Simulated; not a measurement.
# The cost of calculations on WH2ClF3

WH2ClF3 has 7 atoms, and is taken here as neutral and with spin multiplicity 1. A geometry optimisation at the PBE0/def2-SVP level (102 basis functions) finished in 28 s, on 2 threads of an Arm Neoverse V2. Every run below took under a minute.

Neighbour distances at the start: W–Cl 2.39 Å, W–F 1.85 Å, W–H 1.72 Å. Geometry optimisations, computed with an electronic-structure code. Settings: def2-SVP (102 functions); core potential. Hardware for each run: 2 threads of an Arm Neoverse V2.

| Method | Energy (hartree) | Dipole (D) | Wall time |
| --- | --- | --- | --- |
| PBE | −827.35061 | 1.18 | 28 s |
| PBE0 | −827.30681 | 1.15 | 28 s |

No cost ratio is given, because of possibly different numbers of steps.

The PBE0 run was launched with `dft run input.yaml --threads 2 --pin off --max-ram 3072MiB --backend cpu --events-out ev --progress --plain --runs-dir out`.

Each time is the wall time of a single run on a shared host, where other jobs can slow it. The times of the program are those of a development build of December 2026. Unless noted, its times include a search for a lower state from other starts. The results hold for the settings shown, and need not be converged.
